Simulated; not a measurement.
CH4FSiSn: results and run times by method

CH4FSiSn (SMILES [CH3][Sn]=[SiH]F) has 8 atoms, and is taken here as neutral and with spin multiplicity 2. A run at the CCSD(T)/def2-SVP level (92 basis functions) needed 14 s, on 2 threads of an Intel Xeon 6975P-C (Granite Rapids). Every run below took under a minute.

Neighbour distances include: Sn–Si 2.62 Å, Sn–C 2.28 Å, Si–F 1.66 Å, Si–H 1.52 Å. Single points, run with an electronic-structure code. Settings: unrestricted; core potential. Each one ran with 2 threads of an Intel Xeon 6975P-C (Granite Rapids).

Method   Basis                       Energy (hartree)  Correlation energy (hartree)  Dipole (D)  Wall time  Notes
PBE0     def2-TZVPD (212 functions)  −643.96992        –                             1.44        7.2 s      also forces
MP2      def2-TZVPP (210 functions)  −642.84414        −0.84256                      –           6.6 s      11 frozen orbitals
CCSD(T)  def2-SVP (92 functions)     −642.28129        −0.56824                      –           14 s       11 frozen orbitals

No ratio to PBE0/def2-TZVPD is drawn for MP2/def2-TZVPP or CCSD(T)/def2-SVP, since the runs differ in settings.

Another geometry was used too. Neighbour distances include: Sn–Si 2.49 Å, Sn–C 2.25 Å, Si–F 1.63 Å, Si–H 1.47 Å. Single point, computed with an electronic-structure code. Settings: def2-SVP (92 functions); unrestricted; no search from other starts; core potential. r²SCAN-D4 took 1.4 s on 2 threads of an Intel Xeon 6975P-C (Granite Rapids). Result: energy −643.93037 hartree.

The CCSD(T)/def2-SVP run was launched with:
    dft run input.yaml --threads 2 --pin off --max-ram 4350MiB --events-out events.jsonl --progress --plain --runs-dir runs

Times are wall-clock times, each measured once on a shared host, where other jobs can slow it. The times of the program are those of a development build of December 2026. Unless noted, its times include a search for a lower state from other starts. The results hold for the settings shown, and need not be converged.
